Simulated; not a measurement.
# The cost of calculations on NaSi53O108

The system is a supercell of composition NaSi53O108 with a charge of −1 per cell. A run at the HSE06 level (162 atoms, 1×1×1 shifted k mesh) took 4.9 min, on one NVIDIA GB200 GPU and 8 threads of an Arm Neoverse V2. Every run below took under ten minutes.

Cell: 162 atoms, edges of 14.852, 14.852 and 10.886 Å, angles of 90°, 90° and 120°, 12.84 Å³ per atom. Single point with forces, populations and analysis of states, run with an electronic-structure code. Settings: plane waves to 420 eV with PAW; a 1×1×1 shifted k mesh; spin-polarised; symmetry off. HSE06 took 4.9 min on one NVIDIA GB200 GPU and 8 threads of an Arm Neoverse V2. Result: gap 0.31 eV, largest force 0.397 eV/Å, net moment 2.00 μB.

Starting cell: 162 atoms, edges of 14.852, 14.852 and 10.886 Å, angles of 90°, 90° and 120°, 12.84 Å³ per atom. Its atoms' positions may differ from those above. Relaxation of the atoms, run with an electronic-structure code. Further output: populations. Settings: plane waves to 420 eV with PAW; a 1×1×1 shifted k mesh; no spin polarisation; symmetry off. PBEsol took 14 s on one NVIDIA GB200 GPU and 8 threads of an Arm Neoverse V2. Result: gap 0.03 eV.

The HSE06 run was launched with `dft run in.yaml --threads 8 --pin off --max-ram 118750MiB --runs-dir r --events-out ev --progress --plain --backend cuda --devices 0, --max-vram 170GiB`.

Times are wall-clock times, each measured once on a host shared with other jobs, which makes it rough. Other jobs may have used the GPU too. The times of the program are those of a development build of December 2026. With spin, its times can include a search for a lower state. Gaps lie between the cell's highest filled and lowest empty level on the k mesh. Results belong to these settings; their convergence is not shown here.
